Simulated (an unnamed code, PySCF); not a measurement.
SiAsPH6: results and run times by method

SiAsPH6 has 9 atoms, and is taken here with a charge of +1 and with spin multiplicity 2. A run at the MP2/cc-pVDZ level (93 basis functions) finished in 6.3 s in PySCF, on 1 thread of an Arm Neoverse V1.

Neighbour distances include: Si–As 2.37 Å, Si–P 2.27 Å, As–H 1.53 Å, P–H 1.43 Å. Single point, run with the unnamed code. Settings: def2-TZVPD (194 functions); unrestricted PBE0. Result: energy −2869.48720 hartree.

Another geometry was used too. Neighbour distances include: Si–As 2.33 Å, Si–P 2.25 Å, As–H 1.50 Å, P–H 1.38 Å. Single point, computed with PySCF 2.14.0. Settings: cc-pVDZ (93 functions); unrestricted. MP2 took 6.3 s on 1 thread of an Arm Neoverse V1. Result: energy −2867.37044 hartree, correlation energy −0.35762 hartree.

The MP2/cc-pVDZ run was launched with:
    OMP_NUM_THREADS=1 python calc.py

Times are wall-clock times, each measured once on a host shared with other jobs, which makes it rough. The unnamed code was a development build of December 2026. The results hold for the settings shown, and need not be converged.
